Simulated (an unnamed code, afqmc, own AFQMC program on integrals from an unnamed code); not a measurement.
# Timings for BGeH3: PBE, CCSDT(Q) and more

BGeH3 has 5 atoms, and is taken here with a charge of +1 and with spin multiplicity 2. A run at the CCSDT(Q)/cc-pVTZ level (115 basis functions) took 22 s in the unnamed code, on one NVIDIA H100 GPU and 2 threads of an AMD EPYC 7R13 (Zen 3).

Neighbour distances: B–Ge 1.95 Å, Ge–H 1.78 Å, B–H 1.20 to 1.37 Å. Single points, computed with the unnamed code. Settings: unrestricted.

| Method | Basis | Energy (hartree) | Correlation energy (hartree) | Wall time | Hardware | Notes |
| --- | --- | --- | --- | --- | --- | --- |
| PBE | cc-pVTZ (115 functions) | −2102.95518 | – | 8.0 s | 1 × NVIDIA H100 + 2 threads, AMD EPYC 7R13 (Zen 3) |  |
| B97M-V | cc-pVTZ (115 functions) | −2102.93348 | – | 8.5 s | 1 × NVIDIA H100 + 2 threads, AMD EPYC 7R13 (Zen 3) |  |
| r²SCAN | cc-pVTZ (115 functions) | −2103.28346 | – | 7.5 s | 1 × NVIDIA H100 + 2 threads, AMD EPYC 7R13 (Zen 3) |  |
| HF | cc-pVTZ (115 functions) | −2101.48385 | – | 2.5 s | 1 thread, AMD EPYC 7R13 (Zen 3) |  |
| B3LYP | cc-pVTZ (115 functions) | −2103.37107 | – | 6.0 s | 1 × NVIDIA H100 + 2 threads, AMD EPYC 7R13 (Zen 3) |  |
| PBE0 | cc-pVTZ (115 functions) | −2103.01273 | – | 8.0 s | 1 × NVIDIA H100 + 2 threads, AMD EPYC 7R13 (Zen 3) |  |
| ωB97M-V | cc-pVTZ (115 functions) | −2103.17408 | – | 7.5 s | 1 × NVIDIA H100 + 2 threads, AMD EPYC 7R13 (Zen 3) |  |
| B2PLYP | cc-pVTZ (115 functions) | −2102.87047 | – | 10 s | 1 × NVIDIA H100 + 2 threads, AMD EPYC 7R13 (Zen 3) | 15 frozen orbitals |
| RPA@PBE | cc-pVTZ (115 functions) | −2101.82794 | −0.37984 | 10 s | 1 × NVIDIA H100 + 2 threads, AMD EPYC 7R13 (Zen 3) | 15 frozen orbitals |
| CCSD(T) | cc-pVTZ (115 functions) | −2101.70386 | −0.21999 | 13 s | 1 × NVIDIA H100 + 2 threads, AMD EPYC 7R13 (Zen 3) | 15 frozen orbitals |
| CCSD(T) | def2-QZVPP (236 functions) | −2101.71706 | −0.22839 | 4.8 s | 1 × NVIDIA H100 + 1 thread, AMD EPYC 7R13 (Zen 3) | 15 frozen orbitals |
| CCSDT(Q) | cc-pVTZ (115 functions) | −2101.70550 | −0.22162 | 22 s | 1 × NVIDIA H100 + 2 threads, AMD EPYC 7R13 (Zen 3) | 15 frozen orbitals |

No ratio to PBE/cc-pVTZ is drawn for the higher levels, because of different hardware or settings or searches for a lower state. CCSDT(Q)/cc-pVTZ lies 1.64 millihartree below CCSD(T)/cc-pVTZ.

The geometry is the same as above. Single point, computed with afqmc (an in-house AFQMC program). Settings: cc-pVDZ (56 functions); unrestricted; 9 correlated electrons; integrals made beforehand. AFQMC/HF (phaseless, with the HF trial state; statistical error 1.74 millihartree) result: energy −2101.59465 hartree.

The CCSDT(Q)/cc-pVTZ run was launched with `dft run in.yaml --threads 2 --pin off --events-out ev --progress --plain --max-ram 24576MiB --backend cuda --devices 0, --max-vram 18GiB`.

Each time is the wall time of a single run on a host shared with other jobs, which makes it rough. Other jobs may have used the GPU too. The unnamed code was a development build of December 2026, and later builds may differ in speed. Unless noted, its times include a search for a lower state from other starts. The results hold for the settings shown, and need not be converged.
